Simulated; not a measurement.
B2SiH5F at 11 levels of theory: results, times and hardware

B2SiH5F has 9 atoms, and is taken here as neutral and with spin multiplicity 1. A run at the CCSD(T)/def2-TZVPP level (205 basis functions) finished in 68 s, on 2 threads of an Arm Neoverse V1. Every run below took under five minutes.

Neighbour distances include: B–Si 2.05 Å, B–F 1.26 Å, B–B 1.56 Å, Si–H 1.49 Å. Single points, run with an electronic-structure code. Each one ran with 2 threads of an Arm Neoverse V1.

Method     Basis                       Energy (hartree)  Correlation energy (hartree)  HOMO–LUMO gap (eV)  Dipole (D)  Wall time  Notes
BLYP-D4    def2-TZVPP (205 functions)  −442.07847        –                             4.44                –           2.5 s
revPBE-D4  def2-TZVPP (205 functions)  −442.01967        –                             4.54                –           2.4 s
B97M-V     def2-TZVPP (205 functions)  −442.02816        –                             5.11                –           10 s
r²SCAN-D4  def2-TZVPP (205 functions)  −442.00739        –                             5.02                2.16        5.5 s      also forces
HSE06-D4   def2-TZVPP (205 functions)  −441.80445        –                             5.74                –           3.1 s
LC-ωPBE    def2-TZVPP (205 functions)  −441.91655        –                             11.37               –           3.0 s
PBE0-D4    def2-TZVPP (205 functions)  −441.81957        –                             6.52                –           3.0 s
B2PLYP     def2-TZVPP (205 functions)  −441.87555        –                             –                   –           5.5 s      8 frozen orbitals
MP2        def2-QZVPP (391 functions)  −441.36353        −0.63716                      –                   –           20 s       8 frozen orbitals
RPA@PBE    def2-TZVPP (205 functions)  −441.68322        −1.02363                      –                   –           5.5 s      8 frozen orbitals
CCSD(T)    def2-TZVPP (205 functions)  −441.36632        −0.65619                      –                   –           68 s       8 frozen orbitals

At the same numerical settings on the same kind of machine, B2PLYP/def2-TZVPP took about 2.2 times as long as BLYP-D4/def2-TZVPP, RPA@PBE/def2-TZVPP about 2.2 times and CCSD(T)/def2-TZVPP about 27 times. No ratio to BLYP-D4/def2-TZVPP is drawn for r²SCAN-D4/def2-TZVPP or MP2/def2-QZVPP, since the runs differ in settings.

The CCSD(T)/def2-TZVPP run was launched with:
    dft run in.yaml --threads 2 --pin off --events-out ev --progress --plain --max-ram 4352MiB

Times are wall-clock times, each measured once on a shared host, where other jobs can slow it. The times of the program are those of a development build of December 2026. Unless noted, its times include a search for a lower state from other starts. Results belong to these settings; their convergence is not shown here.
